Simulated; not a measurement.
# The cost of calculations on C2H4S2

C2H4S2 (SMILES CC1SS1) has 8 atoms, and is taken here as neutral and with spin multiplicity 1. A run at the CCSD(T)/def2-TZVPP level (202 basis functions) finished in 51 s, on 2 threads of an Arm Neoverse V2.

Neighbour distances: S–S 2.07 Å, C–S 1.79 Å, C–C 1.50 Å, C–H 1.09 Å. Single points, run with an electronic-structure code. Each run used 2 threads of an Arm Neoverse V2.

| Method | Basis | Energy (hartree) | Correlation energy (hartree) | HOMO–LUMO gap (eV) | Dipole (D) | Wall time | Notes |
| --- | --- | --- | --- | --- | --- | --- | --- |
| BLYP-D4 | def2-TZVPP (202 functions) | −875.01201 | – | 2.36 | – | 2.0 s |  |
| revPBE-D4 | def2-TZVPP (202 functions) | −874.90157 | – | 2.40 | – | 1.9 s |  |
| B97M-V | def2-TZVPP (202 functions) | −874.84298 | – | 2.88 | – | 8.0 s |  |
| r²SCAN-D4 | def2-TZVPP (202 functions) | −874.94156 | – | 2.72 | 2.01 | 5.0 s | also forces |
| BHLYP-D4 | def2-TZVPP (202 functions) | −874.99029 | – | 6.67 | – | 2.7 s |  |
| HSE06-D4 | def2-TZVPP (202 functions) | −874.65745 | – | 3.75 | – | 3.0 s |  |
| PBE0-D4 | def2-TZVPP (202 functions) | −874.67721 | – | 4.53 | – | 2.8 s |  |
| B2PLYP | def2-TZVPP (202 functions) | −874.71410 | – | – | – | 4.8 s | 12 frozen orbitals |
| MP2 | def2-QZVPP (374 functions) | −873.92481 | −0.74378 | – | – | 16 s | 12 frozen orbitals |
| RPA@PBE | def2-TZVPP (202 functions) | −874.25068 | −1.14050 | – | – | 4.4 s | 12 frozen orbitals |
| CCSD(T) | def2-TZVPP (202 functions) | −873.92162 | −0.76664 | – | – | 51 s | 12 frozen orbitals |

At the same numerical settings on the same kind of machine, B2PLYP/def2-TZVPP took about 2.3 times as long as BLYP-D4/def2-TZVPP, RPA@PBE/def2-TZVPP about 2.1 times and CCSD(T)/def2-TZVPP about 25 times. No ratio to BLYP-D4/def2-TZVPP is drawn for r²SCAN-D4/def2-TZVPP or MP2/def2-QZVPP, since the runs differ in settings.

The CCSD(T)/def2-TZVPP run was launched with `dft run in.yaml --threads 2 --pin off --events-out ev --progress --plain --max-ram 4352MiB`.

Each time is the wall time of a single run on a host shared with other jobs, which makes it rough. The program was a development build of December 2026, and later builds may differ in speed. Unless noted, its times include a search for a lower state from other starts. Results belong to these settings; their convergence is not shown here.
